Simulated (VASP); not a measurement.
# Re: results and run times by method

The system is a crystal of composition Re. A run at the r²SCAN level (4 atoms, 6×6×4 k mesh) finished in 5.5 min in VASP, with 1 MPI rank on an AMD EPYC 7R13 (Zen 3). Every run below took under ten minutes.

Cell: 4 atoms, space group Cmce, edges of 5.140, 5.140 and 4.090 Å, angles of 90°, 90° and 145°, 15.49 Å³ per atom. Single points with forces and stress, computed with VASP 6.6.1. Settings: a 6×6×4 k mesh; no spin polarisation.

| Method | Basis | Gap (eV) | Pressure (GPa) | Largest force (eV/Å) | Wall time | Hardware | Notes |
| --- | --- | --- | --- | --- | --- | --- | --- |
| PBE | PAW (Re), 520 eV | none | 149.2 | 19.436 | 31 s | 1 MPI rank, Intel Xeon 6975P-C (Granite Rapids) |  |
| PBEsol | PAW (Re), 600 eV | none | 139.9 | 18.883 | 1.7 min | 1 MPI rank, Intel Xeon Platinum 8481C (Sapphire Rapids) | also fields on a grid |
| r²SCAN | PAW (Re), 520 eV | none | 140.4 | 18.456 | 5.5 min | 1 MPI rank, AMD EPYC 7R13 (Zen 3) |  |

No ratio to PBE is drawn for r²SCAN, since the runs differ in hardware. The forces show that the atoms are well away from equilibrium. The time of r²SCAN includes a first step with PBE, which took 60 s.

Each step of the r²SCAN run was launched with `mpirun -np 1 vasp_std > vasp.out`.

Each time is the wall time of a single run on a shared host, where other jobs can slow it. Results belong to these settings; their convergence is not shown here.
